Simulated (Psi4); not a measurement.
CH5AlF: results and run times by method

CH5AlF has 8 atoms, and is taken here as neutral and with spin multiplicity 2. A run at the HSE06/6-311+G** level (104 basis functions) finished in 94 s in Psi4, on 1 thread of an Intel Xeon Platinum 8488C (Sapphire Rapids). Every run below took under five minutes.

Neighbour distances: Al–F 1.70 Å, Al–C 2.05 Å, Al–H 1.61 Å, C–H 1.10 Å. Single points with forces, run with Psi4 1.11. Settings: unrestricted. Hardware for each run: 1 thread of an Intel Xeon Platinum 8488C (Sapphire Rapids).

Method  Basis                      Energy (hartree)  Dipole (D)  Wall time
HF      3-21G (41 functions)       −379.98718        3.18        2.0 s
HSE06   6-311+G** (104 functions)  −383.15348        4.40        94 s

No ratio is drawn from the two times, since the runs differ in settings.

The HSE06/6-311+G** run was launched with:
    python job.py

Times are wall-clock times, each measured once on a shared host, where other jobs can slow it. The results hold for the settings shown, and need not be converged.
